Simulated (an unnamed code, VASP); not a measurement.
# LaIr2: results and run times by method

The system is a periodic cell of composition LaIr2. A run at the r²SCAN level (24 atoms, 3×3×3 k mesh) needed 29 min in VASP, with 1 MPI rank on an AMD EPYC (Zen 5).

Cell: 24 atoms, space group Fd-3m, edges of 7.739 Å, angles of 90°, 19.31 Å³ per atom. Single point with forces, stress and fields on a grid, run with the unnamed code. Settings: plane waves to 420 eV with PAW; a 3×3×3 k mesh; no spin polarisation; PBE. Result: no gap, pressure 0.1 GPa.

Another cell: 24 atoms, space group Fd-3m, edges of 7.702 Å, angles of 90°, 19.03 Å³ per atom. Single point, run with VASP 6.6.1. Settings: plane waves to 550 eV with PAW (Ir, La); a 3×3×3 k mesh; no spin polarisation. r²SCAN took 29 min with 1 MPI rank on an AMD EPYC (Zen 5). Result: no gap, pressure 0.5 GPa.

The time of r²SCAN includes a first step with PBE, which took 10 min.

Each step of the r²SCAN run was launched with `mpirun -np 1 vasp_std > vasp.out`.

Times are wall-clock times, each measured once on a host shared with other jobs, which makes it rough. The unnamed code was a development build of December 2026. The results hold for the settings shown, and need not be converged.
